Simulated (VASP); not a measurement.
SnAs: results and run times by method

The system is a periodic cell of composition SnAs. A run at the r²SCAN level (2 atoms, 5×5×5 shifted k mesh) took 2.5 min in VASP, with 1 MPI rank on an AMD EPYC (Zen 5).

Cell: 2 atoms, edges of 4.269, 4.185 and 4.184 Å, angles of 59.1°, 62.9° and 59.8°, 26.73 Å³ per atom. Single points with forces, stress and fields on a grid, computed with VASP 6.6.1. Settings: a 5×5×5 shifted k mesh; no spin polarisation.

Method  Basis                   Gap (eV)  Pressure (GPa)  Largest force (eV/Å)  Wall time  Hardware
RPBE    PAW (As, Sn_d), 500 eV  none      14.4            0.871                 20 s       1 MPI rank, Intel Xeon
r²SCAN  PAW (As, Sn_d), 550 eV  none      11.1            0.856                 2.5 min    1 MPI rank, AMD EPYC (Zen 5)

No ratio is drawn from the two times, since the runs differ in hardware and settings. The forces show that the atoms are well away from equilibrium. The time of r²SCAN includes a first step with PBE, which took 33 s.

Each step of the r²SCAN run was launched with:
    mpirun -np 1 vasp_std > vasp.out

Each time is the wall time of a single run on a shared host, where other jobs can slow it. Results belong to these settings; their convergence is not shown here.
